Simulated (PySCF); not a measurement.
# Timings for C3H5FS: LDA, PBE0 and more

C3H5FS (SMILES C=CSCF) has 10 atoms, and is taken here as neutral and with spin multiplicity 1. An NMR calculation at the PBE0/IGLO-II level (153 basis functions) finished in 8.0 s in PySCF, on 1 thread of an Arm Neoverse V1.

Neighbour distances: C–S 1.76 to 1.81 Å, C–F 1.36 Å, C–C 1.32 Å, C–H 1.08 to 1.09 Å. NMR calculations, run with PySCF 2.14.0 (with in-house routines). Settings: density fitting. Each one ran with 1 thread of an Arm Neoverse V1.

| Method | Basis | Mean C shielding (ppm) | Mean H shielding (ppm) | HOMO–LUMO gap (eV) | Wall time | Notes |
| --- | --- | --- | --- | --- | --- | --- |
| LDA | pcSseg-1 (117 functions) | 63.8 | 25.21 | 4.53 | 9.6 s | also field gradients and a triplet excitation |
| CAM-B3LYP | pcSseg-1 (117 functions) | 67.5 | 25.94 | 9.14 | 9.3 s | also field gradients |
| PBE0 | IGLO-II (153 functions) | 74.2 | 26.08 | 6.62 | 8.0 s | continuum solvent, chloroform |

No ratio to LDA/pcSseg-1 is drawn for CAM-B3LYP/pcSseg-1 or PBE0/IGLO-II, since the runs differ in settings.

Each time is the wall time of a single run on a shared host, where other jobs can slow it. Results belong to these settings; their convergence is not shown here.
